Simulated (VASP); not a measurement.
# As2Se at 3 levels of theory: results, times and hardware

The system is a crystal of composition As2Se. A relaxation of cell and atoms at the r²SCAN level (6 atoms, 8×8×8 k mesh) took 40 min in VASP, with 1 MPI rank on an Intel Xeon (Emerald Rapids).

Starting cell: 6 atoms, space group I4_1/amd, edges of 5.653 Å, angles of 102.7°, 102.7° and 124°, 22.04 Å³ per atom. Relaxations of cell and atoms, computed with VASP 6.6.1. Settings: plane waves to 600 eV with PAW (As, Se); an 8×8×8 k mesh; no spin polarisation.

| Method | Relaxed volume (Å³/atom) | Gap (eV) | Wall time | Hardware |
| --- | --- | --- | --- | --- |
| PBE-D3(BJ) | 21.13 | none | 8.5 min | 1 MPI rank, Intel Xeon |
| PBEsol | 21.07 | none | 8.1 min | 1 MPI rank, Intel Xeon |
| r²SCAN | 21.56 | none | 40 min | 1 MPI rank, Intel Xeon (Emerald Rapids) |

No ratio to PBE-D3(BJ) is drawn for r²SCAN, since the runs differ in hardware and settings. The cell relaxes to 21.56 Å³ per atom with r²SCAN, against 21.13 with PBE-D3(BJ). The time of r²SCAN includes a first step with PBE, which took 96 s.

Each step of the r²SCAN run was launched with `mpirun -np 1 vasp_std > vasp.out`.

Each time is the wall time of a single run on a host shared with other jobs, which makes it rough. The results hold for the settings shown, and need not be converged.
